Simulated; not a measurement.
# Timings for LaYO3: PBE, HSE06 and more

The system is a crystal of composition LaYO3. A run at the HSE06 level (10 atoms, 4×4×2 k mesh) finished in 66 s, on one NVIDIA H100 GPU and 2 threads of an AMD EPYC 7R13 (Zen 3). Every run below took under five minutes.

Cell: 10 atoms, space group P2_1/m, edges of 5.928, 3.778 and 6.675 Å, angles of 90°, 90.8° and 90°, 14.95 Å³ per atom. Single points with forces, stress and bands on a path, run with an electronic-structure code. Settings: no spin polarisation.

| Method | Basis | k mesh | Gap (eV) | Pressure (GPa) | Largest force (eV/Å) | Wall time | Hardware | Notes |
| --- | --- | --- | --- | --- | --- | --- | --- | --- |
| PBE | PAW, 420 eV | 4×8×4 | 4.00 | 1.8 | 0.054 | 16 s | 2 threads, AMD EPYC 7R13 (Zen 3) |  |
| r²SCAN | PAW, 500 eV | 4×8×4 | 4.40 | 0.0 | 0.001 | 27 s | 2 threads, AMD EPYC 7R13 (Zen 3) | also fields on a grid |
| HSE06 | PAW, 420 eV | 4×4×2 | 5.46 | −1.2 | 0.193 | 66 s | 1 × NVIDIA H100 + 2 threads, AMD EPYC 7R13 (Zen 3) |  |
| PBE0 | PAW, 420 eV | 4×4×2 | 6.21 | −1.1 | 0.177 | 71 s | 1 × NVIDIA H100 + 2 threads, AMD EPYC 7R13 (Zen 3) | also fields on a grid |

No ratio to PBE is drawn for r²SCAN, HSE06 or PBE0, since the runs differ in hardware or settings.

Starting cell: 10 atoms, space group P2_1/m, edges of 5.989, 3.790 and 6.693 Å, angles of 90°, 90.9° and 90°, 15.19 Å³ per atom. Relaxation of cell and atoms, computed with an electronic-structure code. Settings: plane waves to 500 eV with PAW; a 4×6×4 k mesh; no spin polarisation. r²SCAN took 1.9 min on 2 threads of an AMD EPYC 7R13 (Zen 3). Result: relaxed volume 14.95 Å³/atom, gap 4.40 eV.

The r²SCAN (relaxation) run was launched with `dft run input.yaml --threads 2 --pin off --max-ram 29491MiB --backend cpu --events-out ev --progress --plain --runs-dir out`.

Each time is the wall time of a single run on a host shared with other jobs, which makes it rough. Other jobs may have used the GPU too. The program was a development build of December 2026, and later builds may differ in speed. Gaps are read on the k mesh, which can miss the band edges. The results hold for the settings shown, and need not be converged.
